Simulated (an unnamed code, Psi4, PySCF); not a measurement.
Timings for GaH2Cl: PBE, CCSD(T) and more

GaH2Cl (SMILES [Cl][GaH2]) has 4 atoms, and is taken here as neutral and with spin multiplicity 1. A run at the CCSD(T)/def2-SVPD level (81 basis functions) finished in 50 s in the unnamed code, on 1 thread of an Intel Xeon at 2.7 GHz.

Neighbour distances: Ga–Cl 2.07 Å, Ga–H 1.56 Å. Single points, computed with the unnamed code.

Method         Basis                       Energy (hartree)  Correlation energy (hartree)  Wall time  Hardware                         Notes
BLYP           STO-3G (29 functions)       −2358.52027       –                             1.4 s      1 thread, AMD EPYC 9R45 (Zen 5)
PBE            STO-3G (29 functions)       −2358.09312       –                             3.9 s      1 thread, AMD EPYC 9R45 (Zen 5)
r²SCAN         STO-3G (29 functions)       −2358.71051       –                             1.9 s      1 thread, AMD EPYC 9R45 (Zen 5)
HF             STO-3G (29 functions)       −2356.66706       –                             0.10 s     1 thread, AMD EPYC 9R45 (Zen 5)
B3LYP          STO-3G (29 functions)       −2358.62604       –                             1.2 s      1 thread, AMD EPYC 9R45 (Zen 5)
PBE0           STO-3G (29 functions)       −2358.29063       –                             1.8 s      1 thread, AMD EPYC 9R45 (Zen 5)
ωB97M-V        STO-3G (29 functions)       −2358.76144       –                             19 s       1 thread, AMD EPYC 9R45 (Zen 5)
B2PLYP         STO-3G (29 functions)       −2358.12445       –                             1.6 s      1 thread, AMD EPYC 9R45 (Zen 5)  14 frozen orbitals
MP2            STO-3G (29 functions)       −2356.71526       −0.04821                      0.12 s     1 thread, AMD EPYC 9R45 (Zen 5)  14 frozen orbitals
MRCISD+Q(2,2)  aug-cc-pVDZ (81 functions)  −2384.19917       –                             18 s       1 thread, Intel Xeon at 2.7 GHz  frozen core
CCSD(T)        def2-SVPD (81 functions)    −2383.95724       −0.38975                      50 s       1 thread, Intel Xeon at 2.7 GHz  14 frozen orbitals; also forces
CCSDT          STO-3G (29 functions)       −2356.73835       −0.07130                      0.56 s     1 thread, AMD EPYC 9R45 (Zen 5)  14 frozen orbitals
CCSDT(Q)       STO-3G (29 functions)       −2356.74502       −0.07796                      0.60 s     1 thread, AMD EPYC 9R45 (Zen 5)  14 frozen orbitals
full CI        STO-3G (29 functions)       −2356.77480       –                             10 s       1 thread, AMD EPYC 9R45 (Zen 5)  14 frozen orbitals

No ratio to PBE/STO-3G is drawn for the higher levels, because of different hardware or settings or searches for a lower state. The T1 diagnostic reaches 0.063, so coupled cluster is less dependable here than usual.

Another geometry was used too. Neighbour distances: Ga–Cl 2.15 Å, Ga–H 1.56 Å. The geometry need not be a minimum. Single points, run with the unnamed code. Settings: def2-TZVPP (118 functions). Hardware for each run: 4 threads of a virtual AMD Turin.

Method   Energy (hartree)  Correlation energy (hartree)  Wall time  Notes
PBE-D4   −2385.82271       –                             0.66 s
RPA@PBE  −2384.61661       −0.68787                      1.3 s      14 frozen orbitals

No ratio is drawn from the two times, because of a very short run.

Neighbour distances: Ga–Cl 2.07 Å, Ga–H 1.56 Å. Single points, run with PySCF 2.14.0. Settings: STO-3G (29 functions). Each one ran with 1 thread of an Arm Neoverse V2.

Method  Energy (hartree)  Correlation energy (hartree)  HOMO–LUMO gap (eV)  Dipole (D)  Notes
PBE0    −2358.29060       –                             2.75                1.41
B2PLYP  −2358.12445       –                             –                   –           14 frozen orbitals
MP2     −2356.71526       −0.04821                      –                   –           14 frozen orbitals
CISD    −2356.73501       −0.06796                      –                   –           14 frozen orbitals

The geometry is the same as just above. Single points, computed with Psi4 1.11.

Method      Basis                     Energy (hartree)  Correlation energy (hartree)  HOMO–LUMO gap (eV)  Dipole (D)  Hardware                                              Notes
PW86PBE-D4  cc-pVTZ (105 functions)   −2415.94611       –                             4.54                1.03        1 thread, Intel Xeon Platinum 8581C (Emerald Rapids)  ZORA; density fitting
TPSS        def2-SVP (60 functions)   −2385.91585       –                             4.93                0.90        1 thread, Intel Xeon Platinum 8581C (Emerald Rapids)
B3LYP       6-31G* (58 functions)     −2386.05953       –                             6.16                1.25        1 thread, AMD EPYC 9R45 (Zen 5)                       Cartesian functions; also forces
CCSD(T)     def2-SVPD (81 functions)  −2383.95724       −0.38975                      –                   –           1 thread, AMD EPYC 7R43 (Zen 3)                       14 frozen orbitals

No ratio to PW86PBE-D4/cc-pVTZ is drawn for TPSS/def2-SVP, B3LYP/6-31G* or CCSD(T)/def2-SVPD, since the runs differ in hardware or settings.

The CCSD(T)/def2-SVPD (unnamed code) run was launched with:
    dft run molecule.yaml --threads 1 --pin off --max-ram 3480MiB --events-out events.jsonl --progress --plain --runs-dir runs

Each time is the wall time of a single run on a shared host, where other jobs can slow it. The times of the unnamed code are those of a development build of December 2026. Unless noted, its times include a search for a lower state from other starts. Results belong to these settings; their convergence is not shown here.
